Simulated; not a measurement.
# How long does CCSD(T) take for C5H5Cl2N?

C5H5Cl2N (SMILES N#CCC=CC(Cl)Cl) has 13 atoms, and is taken here as neutral and with spin multiplicity 1. A run at the CCSD(T)/def2-SVP level (145 basis functions) took 33 s, on 4 threads of an Arm Neoverse V1.

Neighbour distances: C–Cl 1.81 Å, C–N 1.17 Å, C–C 1.35 to 1.51 Å, C–H 1.10 to 1.11 Å. Single points, run with an electronic-structure code. Each run used 4 threads of an Arm Neoverse V1.

| Method | Basis | Energy (hartree) | Correlation energy (hartree) | Wall time | Notes |
| --- | --- | --- | --- | --- | --- |
| MP2 | def2-TZVPP (340 functions) | −1167.14097 | −1.37407 | 12 s | 16 frozen orbitals |
| CCSD(T) | def2-SVP (145 functions) | −1166.36651 | −1.19369 | 33 s | 16 frozen orbitals |

No ratio is drawn from the two times, since the runs differ in settings.

Another geometry was used too. Neighbour distances: C–Cl 1.79 to 1.80 Å, C–N 1.14 Å, C–C 1.33 to 1.50 Å, C–H 1.08 to 1.10 Å. Single point, run with an electronic-structure code. Settings: def2-SVP (145 functions); no search from other starts. r²SCAN-D4 took 2.5 s on 4 threads of an Arm Neoverse V1. Result: energy −1167.96544 hartree.

The CCSD(T)/def2-SVP run was launched with `dft run input.yaml --threads 4 --pin off --max-ram 7830MiB --events-out events.jsonl --progress --plain --runs-dir runs`.

Times are wall-clock times, each measured once on a shared host, where other jobs can slow it. The program was a development build of December 2026, and later builds may differ in speed. Unless noted, its times include a search for a lower state from other starts. The results hold for the settings shown, and need not be converged.
